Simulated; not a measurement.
# BSiNH5 at 3 levels of theory: results, times and hardware

BSiNH5 (SMILES NB[SiH2+]) has 8 atoms, and is taken here with a charge of +1 and with spin multiplicity 1. A run at the CCSD(T)/def2-TZVP level (129 basis functions) finished in 7.2 s, on 1 thread of an Intel Xeon 6975P-C (Granite Rapids). Every run below took under ten seconds.

Neighbour distances include: B–Si 1.98 Å, B–N 1.37 Å, Si–H 1.47 Å, N–H 1.01 Å. Single points, computed with an electronic-structure code. Each run used 1 thread of an Intel Xeon 6975P-C (Granite Rapids).
- r²SCAN-D4 (def2-SVP, 71 functions; no search from other starts): 0.88 s; energy −371.57616 hartree, HOMO–LUMO gap 3.37 eV
- HF (STO-3G, 24 functions): 0.08 s; energy −366.45231 hartree

No cost ratio is given, since the runs differ in settings.

Another geometry was used too. Neighbour distances include: B–Si 1.98 Å, B–N 1.36 Å, Si–H 1.49 Å, N–H 1.01 to 1.02 Å. Single point, run with an electronic-structure code. Settings: def2-TZVP (129 functions). CCSD(T) (7 frozen orbitals) took 7.2 s on 1 thread of an Intel Xeon 6975P-C (Granite Rapids). Result: energy −371.21145 hartree, correlation energy −0.45300 hartree.

The CCSD(T)/def2-TZVP run was launched with `dft run input.yaml --threads 1 --pin off --max-ram 2610MiB --events-out events.jsonl --progress --plain --runs-dir runs`.

Times are wall-clock times, each measured once on a host shared with other jobs, which makes it rough. The program was a development build of December 2026, and later builds may differ in speed. Unless noted, its times include a search for a lower state from other starts. Results belong to these settings; their convergence is not shown here.
